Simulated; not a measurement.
Timings for Ru2Al6: PBE, PBE0 and more

Ru2Al6 has 8 atoms, and is taken here as neutral and with spin multiplicity 1. A run at the PBE0-D4/def2-TZVP level (302 basis functions) needed 27 s, on 4 threads of an Arm Neoverse V1, building on an earlier run. Every run below took under a minute.

Neighbour distances: Ru–Ru 2.72 Å, Ru–Al 2.35 to 2.50 Å, Al–Al 2.74 Å. Single points, run with an electronic-structure code. Settings: def2-TZVP (302 functions); no search from other starts; core potential; started from an earlier run. Each one ran with 4 threads of an Arm Neoverse V1.

Method     Energy (hartree)  HOMO–LUMO gap (eV)  Dipole (D)  Wall time  Notes
PBE-D4     −1643.90001       0.33                1.23        10 s       also forces
r²SCAN-D4  −1644.49926       0.43                –           20 s
PBE0-D4    −1643.86303       1.40                –           27 s

No ratio to PBE-D4 is drawn for r²SCAN-D4 or PBE0-D4, since the runs differ in settings.

The PBE0-D4 run was launched with:
    dft run in.yaml --threads 4 --pin off --events-out ev --progress --plain --max-ram 6963MiB

Each time is the wall time of a single run on a host shared with other jobs, which makes it rough. The program was a development build of December 2026, and later builds may differ in speed. Results belong to these settings; their convergence is not shown here.
